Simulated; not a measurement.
Timings for WSeCl4: PBE, CCSD(T) and more

WSeCl4 has 6 atoms, and is taken here as neutral and with spin multiplicity 1. A run at the CCSD(T)/def2-SVP level (136 basis functions) finished in 31 s, on 4 threads of an Arm Neoverse V2, building on an earlier run. Every run below took under a minute.

Neighbour distances: W–Se 2.22 Å, W–Cl 2.30 Å. Single points, run with an electronic-structure code. Settings: no search from other starts; core potential; started from an earlier run. Each one ran with 4 threads of an Arm Neoverse V2.

Method      Basis                      Energy (hartree)  Correlation energy (hartree)  HOMO–LUMO gap (eV)  Dipole (D)  Wall time  Notes
BLYP-D4     def2-TZVP (236 functions)  −4309.81222       –                             2.11                –           3.8 s
PBE-D4      def2-TZVP (236 functions)  −4308.72225       –                             2.14                –           3.4 s
r²SCAN-D4   def2-TZVP (236 functions)  −4309.68130       –                             2.42                1.25        11 s       also forces
BHLYP-D4    def2-TZVP (236 functions)  −4309.59825       –                             5.77                –           9.0 s
PBE0-D4     def2-TZVP (236 functions)  −4308.86557       –                             3.91                –           8.5 s
r²SCANh-D4  def2-TZVP (236 functions)  −4309.63882       –                             3.09                –           13 s
MP2         def2-TZVP (236 functions)  −4305.95998       −1.49494                      –                   –           7.5 s      29 frozen orbitals
RPA@PBE     def2-TZVP (236 functions)  −4306.54796       −2.18994                      –                   –           10 s       29 frozen orbitals
CCSD(T)     def2-SVP (136 functions)   −4304.71262       −1.20339                      –                   –           31 s       29 frozen orbitals

No ratio to PBE-D4/def2-TZVP is drawn for the higher levels, because of different settings or a start from an earlier run.

The CCSD(T)/def2-SVP run was launched with:
    dft run in.yaml --threads 4 --pin off --events-out ev --progress --plain --max-ram 4787MiB

Times are wall-clock times, each measured once on a host shared with other jobs, which makes it rough. The program was a development build of December 2026, and later builds may differ in speed. The results hold for the settings shown, and need not be converged.
